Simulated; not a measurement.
# What PBE and HSE06 cost for Mg16O15Cl

The system is a supercell of composition Mg16O15Cl. A run at the HSE06 level (32 atoms, 1×1×1 shifted k mesh) finished in 22 s, on one NVIDIA H100 GPU and 2 threads of an AMD EPYC 7R13 (Zen 3), building on an earlier run. Every run below took under a minute.

Cell: 32 atoms, edges of 7.369 Å, angles of 109.5°, 9.63 Å³ per atom. Single points with forces, run with an electronic-structure code. Settings: a 1×1×1 shifted k mesh; spin-polarised; total moment held. Each one ran with one NVIDIA H100 GPU and 2 threads of an AMD EPYC 7R13 (Zen 3).
- PBE (plane waves to 550 eV with PAW (an earlier set)): 2.3 s; gap 0.29 eV, largest force 0.021 eV/Å, net moment 1.00 μB
- r²SCAN (plane waves to 500 eV with PAW (an earlier set)): 2.0 s; gap 0.41 eV, largest force 0.243 eV/Å, net moment 1.00 μB
- HSE06 (plane waves to 420 eV with PAW (an earlier set); started from an earlier run; also populations, field gradients and analysis of states): 22 s; gap 0.92 eV, largest force 0.205 eV/Å, net moment 1.00 μB

No ratio to PBE is drawn for r²SCAN or HSE06, since the runs differ in settings. At one k point in this cell, the results of HSE06 may be off.

Each time is the wall time of a single run on a shared host, where other jobs can slow it. Other jobs may have used the GPU too. The program was a development build of December 2026, and later builds may differ in speed. With spin, its times can include a search for a lower state. Gaps lie between the cell's highest filled and lowest empty level on the k mesh. The 1×1×1 mesh is coarse, and a denser one would cost more. The results hold for the settings shown, and need not be converged.
